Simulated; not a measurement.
# How long does PBE0 take for GaN2H4Cl?

GaN2H4Cl has 8 atoms, and is taken here with a charge of +1 and with spin multiplicity 2. A run at the PBE0/def2-TZVPD level (210 basis functions) needed 19 s, on 2 threads of an Arm Neoverse V2. Every run below took under a minute.

Neighbour distances: Ga–Cl 2.15 Å, Ga–N 1.80 Å, N–H 1.01 Å. Single point, run with an electronic-structure code. Settings: def2-TZVPD (210 functions); unrestricted. PBE0 took 19 s on 2 threads of an Arm Neoverse V2. Result: energy −2496.25817 hartree.

Another geometry was used too. Neighbour distances: Ga–Cl 2.14 Å, Ga–N 1.81 Å, N–H 1.01 Å. Single point, run with an electronic-structure code. Settings: STO-3G (41 functions); unrestricted. B2PLYP (16 frozen orbitals) took 4.1 s on 4 threads of an Arm Neoverse V1. Result: energy −2467.10857 hartree.

The PBE0/def2-TZVPD run was launched with `dft run input.yaml --threads 2 --pin off --max-ram 5220MiB --events-out events.jsonl --progress --plain --runs-dir runs`.

Times are wall-clock times, each measured once on a shared host, where other jobs can slow it. The program was a development build of December 2026, and later builds may differ in speed. Unless noted, its times include a search for a lower state from other starts. Results belong to these settings; their convergence is not shown here.
